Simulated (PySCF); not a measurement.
# What SVWN5 and B3LYP cost for C3H3N2

C3H3N2 (SMILES C=N[CH-]C#N) has 8 atoms, and is taken here with a charge of −1 and with spin multiplicity 1. A run at the B3LYP/6-311+G** level (128 basis functions) needed 1.9 min in PySCF, on 1 thread of an Intel Xeon at 2.5 GHz (Skylake/Cascade Lake). Every run below took under five minutes.

Neighbour distances: C–N 1.17 to 1.34 Å, C–C 1.37 Å, C–H 1.09 to 1.10 Å. Single points with forces, run with PySCF 2.14.0. Each one ran with 1 thread of an Intel Xeon at 2.5 GHz (Skylake/Cascade Lake).

| Method | Basis | Energy (hartree) | HOMO–LUMO gap (eV) | Wall time |
| --- | --- | --- | --- | --- |
| SVWN5 | 6-31G (51 functions) | −223.56570 | 3.22 | 22 s |
| r²SCAN | 6-31G* (76 functions) | −225.45131 | 3.48 | 71 s |
| HF | def2-SVP (85 functions) | −224.01388 | 10.88 | 14 s |
| B3LYP | 6-31G* (76 functions) | −225.58084 | 4.67 | 51 s |
| B3LYP | 6-311+G** (128 functions) | −225.67475 | 3.72 | 1.9 min |
| PBE0 | def2-SVP (85 functions) | −225.15814 | 5.04 | 62 s |

At the same numerical settings on the same kind of machine, B3LYP/6-31G* took about 0.72 times as long as r²SCAN/6-31G*. A ratio under one can come from fewer iterations or a quieter host. No ratio to r²SCAN/6-31G* is drawn for B3LYP/6-311+G** or PBE0/def2-SVP, since the runs differ in settings. The highest filled level lies above zero in at least one run, where the extra charge is then held only by the finite basis.

The B3LYP/6-311+G** run was launched with `OMP_NUM_THREADS=1 python calc.py`.

Times are wall-clock times, each measured once on a shared host, where other jobs can slow it. Results belong to these settings; their convergence is not shown here.
